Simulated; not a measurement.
# Timings for Mo17HS36: PBE, HSE06 and more

The system is a supercell of composition Mo17HS36. A run at the HSE06 level (54 atoms, 1×1×1 shifted k mesh) took 1.9 min, on one NVIDIA H100 GPU and 2 threads of an AMD EPYC 7R13 (Zen 3), building on an earlier run. Every run below took under five minutes.

Cell: 54 atoms, edges of 9.367, 9.367 and 12.083 Å, angles of 90°, 90° and 120°, 17.00 Å³ per atom. Single points with forces, computed with an electronic-structure code. Settings: a 1×1×1 shifted k mesh; spin-polarised; total moment held. Each run used one NVIDIA H100 GPU and 2 threads of an AMD EPYC 7R13 (Zen 3).

| Method | Basis | Gap (eV) | Largest force (eV/Å) | Net moment (μB) | Wall time | Notes |
| --- | --- | --- | --- | --- | --- | --- |
| PBE | PAW (an earlier set), 550 eV | 0.08 | 0.019 | 3.00 | 12 s |  |
| r²SCAN | PAW (an earlier set), 500 eV | 0.28 | 0.312 | 3.00 | 12 s |  |
| HSE06 | PAW (an earlier set), 420 eV | – | 0.590 | – | 1.9 min | started from an earlier run; also populations, field gradients and analysis of states |

No ratio to PBE is drawn for r²SCAN or HSE06, since the runs differ in settings. At one k point in this cell, the results of HSE06 may be off.

Each time is the wall time of a single run on a host shared with other jobs, which makes it rough. Other jobs may have used the GPU too. The program was a development build of December 2026, and later builds may differ in speed. With spin, its times can include a search for a lower state. Gaps lie between the cell's highest filled and lowest empty level on the k mesh. The 1×1×1 mesh is coarse, and a denser one would cost more. Results belong to these settings; their convergence is not shown here.
